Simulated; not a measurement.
AlGeH2O3Cl3 at 10 levels of theory: results, times and hardware

AlGeH2O3Cl3 has 10 atoms, and is taken here as neutral and with spin multiplicity 1. A run at the CCSD(T)/def2-QZVPP level (568 basis functions) took 2.6 min, on one NVIDIA H100 GPU and 4 threads of an AMD EPYC 7R13 (Zen 3). Every run below took under five minutes.

Neighbour distances: Ge–Cl 2.13 Å, Ge–O 1.72 Å, Al–O 1.69 to 1.71 Å, O–H 0.96 Å. Single points, run with an electronic-structure code. Each one ran with one NVIDIA H100 GPU and 4 threads of an AMD EPYC 7R13 (Zen 3).

Method     Basis                       Energy (hartree)  Dipole (D)  Wall time  Notes
LDA        def2-TZVPP                  −3917.15783       2.39        2.8 s      also forces
PBE-D4     def2-TZVPP                  −3926.17673       2.38        2.6 s      also forces
B97M-V     def2-TZVPP                  −3926.54584       2.39        3.3 s      also forces
r²SCAN-D4  def2-TZVPP                  −3927.19452       2.43        3.3 s      also forces
B3LYP-D4   def2-TZVPP                  −3927.54377       2.35        2.8 s      also forces
PBE0-D4    def2-TZVPP                  −3926.35933       2.38        2.7 s      also forces
ωB97M-V    def2-TZVPP                  −3927.17209       2.33        3.4 s      also forces
PBE-QIDH   def2-TZVPP                  −3925.66506       –           3.2 s
MP2        def2-TZVPP                  −3923.64727       –           2.2 s
CCSD(T)    def2-TZVPP                  −3923.75271       –           19 s
CCSD(T)    def2-QZVPP (568 functions)  −3924.22210       –           2.6 min

No ratio to PBE-D4/def2-TZVPP is drawn for the higher levels, because of different settings or a GPU on a shared host.

Times are wall-clock times, each measured once on a shared host, where other jobs can slow it. Other jobs may have used the GPU too. The program was a development build of December 2026, and later builds may differ in speed. Unless noted, its times include a search for a lower state from other starts. Results belong to these settings; their convergence is not shown here.
